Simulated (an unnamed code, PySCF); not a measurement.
# Timings for C3H5NOSi: r²SCAN and more

C3H5NOSi (SMILES [SiH3]c1cnoc1) has 11 atoms, and is taken here as neutral and with spin multiplicity 1.

Neighbour distances include: Si–C 1.87 Å, N–O 1.35 Å, C–O 1.34 Å, C–N 1.30 Å. Single points, computed with the unnamed code. Hardware for each run: 2 threads of an Arm Neoverse V1.

| Method | Basis | Energy (hartree) | Wall time | Notes |
| --- | --- | --- | --- | --- |
| r²SCAN-D4 | def2-SVP (113 functions) | −536.29371 | 2.0 s | no search from other starts |
| HF | STO-3G (39 functions) | −528.27864 | 0.20 s |  |

No cost ratio is given, since the runs differ in settings.

Another geometry was used too. Neighbour distances include: Si–C 1.87 Å, N–O 1.35 Å, C–O 1.33 Å, C–N 1.30 Å. NMR calculation, run with PySCF 2.14.0 (with in-house routines). Settings: pcSseg-1 (134 functions); density fitting; PBE0. Result: mean C shielding 41.6 ppm, mean H shielding 25.62 ppm, HOMO–LUMO gap 7.15 eV.

The r²SCAN-D4/def2-SVP run was launched with `dft run input.yaml --threads 2 --pin off --max-ram 4350MiB --events-out events.jsonl --progress --plain --runs-dir runs`.

Times are wall-clock times, each measured once on a shared host, where other jobs can slow it. The unnamed code was a development build of December 2026, and later builds may differ in speed. Unless noted, its times include a search for a lower state from other starts. The results hold for the settings shown, and need not be converged.
